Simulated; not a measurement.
# GeSiH3ClF: results and run times by method

GeSiH3ClF has 7 atoms, and is taken here with a charge of +1 and with spin multiplicity 1. A run at the r²SCAN-D4/def2-SVP level (97 basis functions) needed 6.3 s, on 1 thread of an AMD EPYC (Zen 3). Every run below took under ten seconds.

Neighbour distances include: Ge–Cl 2.28 Å, Si–Cl 2.23 Å, Si–F 1.58 Å, Ge–H 1.63 Å. Single points, computed with an electronic-structure code. Each run used 1 thread of an AMD EPYC (Zen 3).
- r²SCAN-D4 (def2-SVP, 97 functions; no search from other starts): 6.3 s; energy −2927.42466 hartree, HOMO–LUMO gap 2.92 eV
- HF (STO-3G, 44 functions): 1.0 s; energy −2891.56461 hartree

No ratio is drawn from the two times, since the runs differ in settings.

The r²SCAN-D4/def2-SVP run was launched with `dft run input.yaml --threads 1 --pin off --max-ram 2610MiB --events-out events.jsonl --progress --plain --runs-dir runs`.

Times are wall-clock times, each measured once on a shared host, where other jobs can slow it. The times of the program are those of a development build of December 2026. Unless noted, its times include a search for a lower state from other starts. The results hold for the settings shown, and need not be converged.
